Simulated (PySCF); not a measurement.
What PBE and B3LYP cost for C12H27P

C12H27P (SMILES CC(C)(C)P(C(C)(C)C)C(C)(C)C) has 40 atoms, and is taken here as neutral and with spin multiplicity 1. An NMR calculation at the B3LYP/pcSseg-1 level (363 basis functions) took 3.9 min in PySCF, on 1 thread of an Intel Xeon at 2.3 GHz.

Neighbour distances: C–P 1.94 Å, C–C 1.53 to 1.54 Å, C–H 1.08 to 1.09 Å. NMR calculations, run with PySCF 2.14.0 (with in-house routines). Settings: pcSseg-1 (363 functions); density fitting. Hardware for each run: 1 thread of an Intel Xeon at 2.3 GHz.

Method  Mean C shielding (ppm)  Mean H shielding (ppm)  HOMO–LUMO gap (eV)  Wall time
PBE     145.6                   30.19                   5.38                5.4 min
B3LYP   145.6                   30.45                   6.81                3.9 min
PBE0    151.7                   30.33                   7.30                3.7 min

On like hardware and at like settings, PBE0 took about 0.68 times as long as PBE. A ratio under one can come from fewer iterations or a quieter host.

Each time is the wall time of a single run on a shared host, where other jobs can slow it. Results belong to these settings; their convergence is not shown here.
